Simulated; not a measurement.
# Timings for CH4AlMg: HF and r²SCAN

CH4AlMg has 7 atoms, and is taken here as neutral and with spin multiplicity 2. A run at the r²SCAN-D4/def2-SVP level (70 basis functions) finished in 4.8 s, on 1 thread of an Arm Neoverse V1. Every run below took under ten seconds.

Neighbour distances include: Mg–Al 3.02 Å, Al–C 1.90 Å, Mg–C 2.12 Å, Al–H 1.56 to 1.61 Å. Single points, run with an electronic-structure code. Settings: unrestricted. Each one ran with 1 thread of an Arm Neoverse V1.

| Method | Basis | Energy (hartree) | Wall time | Notes |
| --- | --- | --- | --- | --- |
| r²SCAN-D4 | def2-SVP (70 functions) | −482.64704 | 4.8 s | no search from other starts |
| HF | STO-3G (27 functions) | −475.73302 | 0.18 s |  |

No ratio is drawn from the two times, since the runs differ in settings.

The r²SCAN-D4/def2-SVP run was launched with `dft run input.yaml --threads 1 --pin off --max-ram 2610MiB --events-out events.jsonl --progress --plain --runs-dir runs`.

Each time is the wall time of a single run on a host shared with other jobs, which makes it rough. The program was a development build of December 2026, and later builds may differ in speed. Unless noted, its times include a search for a lower state from other starts. Results belong to these settings; their convergence is not shown here.
